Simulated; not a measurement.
# The cost of calculations on C2H9BrSi2

C2H9BrSi2 (SMILES C[SiH]([SiH3])CBr) has 14 atoms, and is taken here as neutral and with spin multiplicity 1. A run at the r²SCAN-D4/def2-SVP level (141 basis functions) needed 3.6 s, on 2 threads of an Intel Xeon Platinum 8259CL (Cascade Lake). Every run below took under ten seconds.

Neighbour distances include: C–Br 1.96 Å, Si–Si 2.32 Å, Si–C 1.90 to 1.92 Å, Si–H 1.46 to 1.47 Å. Single points, computed with an electronic-structure code. Each run used 2 threads of an Intel Xeon Platinum 8259CL (Cascade Lake).

| Method | Basis | Energy (hartree) | HOMO–LUMO gap (eV) | Wall time | Notes |
| --- | --- | --- | --- | --- | --- |
| r²SCAN-D4 | def2-SVP (141 functions) | −3234.10804 | 5.70 | 3.6 s | no search from other starts |
| HF | STO-3G (55 functions) | −3195.97275 | – | 0.79 s |  |

No ratio is drawn from the two times, since the runs differ in settings.

The r²SCAN-D4/def2-SVP run was launched with `dft run input.yaml --threads 2 --pin off --max-ram 5220MiB --events-out events.jsonl --progress --plain --runs-dir runs`.

Times are wall-clock times, each measured once on a shared host, where other jobs can slow it. The times of the program are those of a development build of December 2026. Unless noted, its times include a search for a lower state from other starts. The results hold for the settings shown, and need not be converged.
